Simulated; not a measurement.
# BSi46C48 at 2 levels of theory: results, times and hardware

The system is a supercell of composition BSi46C48. A run at the HSE06 level (95 atoms, 1×1×1 shifted k mesh) needed 54 s, on one NVIDIA H100 GPU and 4 threads of an AMD EPYC 7R13 (Zen 3).

Cell: 95 atoms, edges of 9.234, 10.663 and 10.076 Å, angles of 90°, 10.44 Å³ per atom. Single point with forces, populations, fields on a grid and analysis of states, computed with an electronic-structure code. Settings: plane waves to 420 eV with PAW; a 1×1×1 shifted k mesh; spin-polarised; symmetry off. HSE06 took 54 s on one NVIDIA H100 GPU and 4 threads of an AMD EPYC 7R13 (Zen 3). Result: largest force 0.493 eV/Å.

At one k point in this cell, the results of HSE06 may be off.

Starting cell: 95 atoms, edges of 9.234, 10.663 and 10.076 Å, angles of 90°, 10.44 Å³ per atom. Its atoms' positions may differ from those above. Relaxation of the atoms, run with an electronic-structure code. Further output: populations. Settings: plane waves to 420 eV with PAW; a 1×1×1 shifted k mesh; spin-polarised; symmetry off. PBEsol took 3.6 min on 7 threads of an Arm Neoverse V2. Result: gap 0.42 eV, net moment 1.00 μB.

The HSE06 run was launched with `dft run in.yaml --threads 4 --pin off --max-ram 42750MiB --runs-dir r --events-out ev --progress --plain --backend cuda --devices 0, --max-vram 37GiB`.

Times are wall-clock times, each measured once on a shared host, where other jobs can slow it. Other jobs may have used the GPU too. The program was a development build of December 2026, and later builds may differ in speed. With spin, its times can include a search for a lower state. Gaps lie between the cell's highest filled and lowest empty level on the k mesh. Some runs may not have reached the lowest state. The results hold for the settings shown, and need not be converged.
